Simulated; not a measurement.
BSiH4O at 6 levels of theory: results, times and hardware

BSiH4O has 7 atoms, and is taken here as neutral and with spin multiplicity 2. A run at the CCSD(T)/def2-TZVPP level (160 basis functions) finished in 69 s, on 2 threads of an Arm Neoverse V1.

Neighbour distances include: B–Si 2.03 Å, B–O 1.36 Å, Si–H 1.51 to 1.69 Å, O–H 0.96 Å. Single points, computed with an electronic-structure code. Settings: def2-TZVPP (160 functions); unrestricted. Each run used 2 threads of an Arm Neoverse V1.

Method     Energy (hartree)  Correlation energy (hartree)  Wall time  Notes
PBE-D4     −391.70601        –                             3.0 s
r²SCAN-D4  −391.89387        –                             6.5 s
B3LYP-D4   −392.01041        –                             3.3 s
PBE0-D4    −391.73673        –                             3.5 s
ωB97M-V    −391.90430        –                             11 s
CCSD(T)    −391.32182        −0.51227                      69 s       7 frozen orbitals

No ratio to PBE-D4 is drawn for the higher levels, because of different settings or searches for a lower state.

The CCSD(T) run was launched with:
    dft run in.yaml --threads 2 --pin off --events-out ev --progress --plain --max-ram 4352MiB

Times are wall-clock times, each measured once on a shared host, where other jobs can slow it. The times of the program are those of a development build of December 2026. Unless noted, its times include a search for a lower state from other starts. Results belong to these settings; their convergence is not shown here.
